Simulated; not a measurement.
# How long does HSE06 take for Al36SiN35?

The system is a supercell of composition Al36SiN35. A run at the HSE06 level (72 atoms, 1×1×1 shifted k mesh) took 96 s, on 8 threads of an Intel Xeon 6975P-C (Granite Rapids), building on an earlier run. Every run below took under five minutes.

Cell: 72 atoms, edges of 9.389, 9.389 and 10.035 Å, angles of 90°, 90° and 120°, 10.64 Å³ per atom. Single points with forces, computed with an electronic-structure code. Settings: a 1×1×1 shifted k mesh; spin-polarised; total moment held. Hardware for each run: 8 threads of an Intel Xeon 6975P-C (Granite Rapids).

| Method | Basis | Gap (eV) | Largest force (eV/Å) | Net moment (μB) | Wall time | Notes |
| --- | --- | --- | --- | --- | --- | --- |
| PBE | PAW (an earlier set), 420 eV | 0.53 | 0.014 | 1.00 | 3.9 s | started from an earlier run |
| r²SCAN | PAW (an earlier set), 500 eV | 0.93 | 0.100 | 1.00 | 17 s |  |
| HSE06 | PAW (an earlier set), 420 eV | 1.47 | 0.162 | 1.00 | 96 s | started from an earlier run; also populations, field gradients and analysis of states |

No ratio to PBE is drawn for r²SCAN or HSE06, since the runs differ in settings. The gap is 0.94 eV wider with HSE06 than with PBE.

The HSE06 run was launched with `dft run input.yaml --threads 8 --pin off --max-ram 19783MiB --backend cpu --events-out ev --progress --plain --runs-dir out`.

Each time is the wall time of a single run on a host shared with other jobs, which makes it rough. The times of the program are those of a development build of December 2026. With spin, its times can include a search for a lower state. Gaps lie between the cell's highest filled and lowest empty level on the k mesh. The 1×1×1 mesh is coarse, and a denser one would cost more. Results belong to these settings; their convergence is not shown here.
